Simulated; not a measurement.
# Timings for B62GeN64: PBE, HSE06 and more

The system is a supercell of composition B62GeN64 with a charge of −1 per cell. A run at the HSE06 level (127 atoms, 1×1×1 shifted k mesh) took 63 s, on one NVIDIA H100 GPU and 4 threads of an AMD EPYC 7R13 (Zen 3), building on an earlier run. Every run below took under five minutes.

Cell: 127 atoms, edges of 9.953, 9.953 and 12.991 Å, angles of 90°, 90° and 120°, 8.78 Å³ per atom. Single points with forces, computed with an electronic-structure code. Settings: spin-polarised; total moment held. Each run used one NVIDIA H100 GPU and 4 threads of an AMD EPYC 7R13 (Zen 3).

| Method | Basis | k mesh | Gap (eV) | Largest force (eV/Å) | Net moment (μB) | Wall time | Notes |
| --- | --- | --- | --- | --- | --- | --- | --- |
| PBE | PAW (an earlier set), 420 eV | 2×2×2 shifted | 1.08 | 0.084 | 1.00 | 23 s | started from an earlier run; also populations, field gradients and analysis of states |
| r²SCAN | PAW (an earlier set), 500 eV | 1×1×1 shifted | 1.76 | 0.625 | 1.00 | 4.6 s |  |
| HSE06 | PAW (an earlier set), 420 eV | 1×1×1 shifted | 2.67 | 0.781 | 1.00 | 63 s | started from an earlier run; also populations, field gradients and analysis of states |

No ratio to PBE is drawn for r²SCAN or HSE06, since the runs differ in settings.

Times are wall-clock times, each measured once on a host shared with other jobs, which makes it rough. Other jobs may have used the GPU too. The program was a development build of December 2026, and later builds may differ in speed. With spin, its times can include a search for a lower state. Gaps lie between the cell's highest filled and lowest empty level on the k mesh. The 1×1×1 mesh is coarse, and a denser one would cost more. The results hold for the settings shown, and need not be converged.
